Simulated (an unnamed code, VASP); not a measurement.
The cost of calculations on Sr2YTaO6

The system is a crystal of composition Sr2YTaO6. A run at the HSE06 level (10 atoms, 2×2×4 k mesh) finished in 12 min in VASP, with 4 MPI ranks on an Intel Xeon Platinum 8488C (Sapphire Rapids).

Starting cell: 10 atoms, space group I4/m, edges of 5.807, 5.807 and 5.815 Å, angles of 60°, 60° and 90°, 13.88 Å³ per atom. Relaxation of cell and atoms, computed with the unnamed code. Further output: DOS, populations and fields on a grid. Settings: plane waves to 420 eV with PAW; a 5×5×5 k mesh; no spin polarisation; started from an earlier run. PBE result: relaxed volume 14.42 Å³/atom, gap 3.90 eV.

The cell is the same as at the start above. Single point with forces and stress, run with VASP 6.6.1. Settings: plane waves to 520 eV with PAW (O, Sr_sv, Ta_pv, Y_sv); a 2×2×4 k mesh; no spin polarisation. HSE06 (PRECFOCK = Fast) took 12 min with 4 MPI ranks on an Intel Xeon Platinum 8488C (Sapphire Rapids). Result: gap 5.15 eV, pressure 7.5 GPa, largest force 1.791 eV/Å.

The forces show that the atoms are well away from equilibrium. The time of HSE06 includes a first step with PBE, which took 42 s.

Each step of the HSE06 run was launched with:
    mpirun -np 4 vasp_std > vasp.out

Each time is the wall time of a single run on a shared host, where other jobs can slow it. Gaps are read on the k mesh, which can miss the band edges. The results hold for the settings shown, and need not be converged.
